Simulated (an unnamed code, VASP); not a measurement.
# What r²SCAN cost for Sn4TeSe3

The system is a crystal of composition Sn4TeSe3. A relaxation of cell and atoms at the r²SCAN+rVV10 level (8 atoms, 6×6×2 k mesh) needed 3.2 min in the unnamed code, on 4 threads of an Arm Neoverse V1.

Starting cell: 8 atoms, space group Pmm2, edges of 4.307, 4.269 and 11.758 Å, angles of 90°, 27.02 Å³ per atom. Relaxation of cell and atoms, computed with the unnamed code. Settings: plane waves to 500 eV with PAW; a 6×6×2 k mesh; no spin polarisation. r²SCAN+rVV10 took 3.2 min on 4 threads of an Arm Neoverse V1. Result: relaxed volume 28.00 Å³/atom, gap 0.34 eV.

The cell is the same as at the start above. Single point with forces and stress, run with VASP 6.6.1. Settings: plane waves to 500 eV with PAW (Se, Sn_d, Te); a 6×4×2 k mesh; no spin polarisation; PBEsol. Result: gap 0.17 eV, pressure 0.1 GPa, largest force 0.019 eV/Å.

The r²SCAN+rVV10 run was launched with `dft run input.yaml --threads 4 --pin off --max-ram 4608MiB --backend cpu --events-out ev --progress --plain --runs-dir out`.

Times are wall-clock times, each measured once on a host shared with other jobs, which makes it rough. The unnamed code was a development build of December 2026, and later builds may differ in speed. Gaps are read on the k mesh, which can miss the band edges. The results hold for the settings shown, and need not be converged.
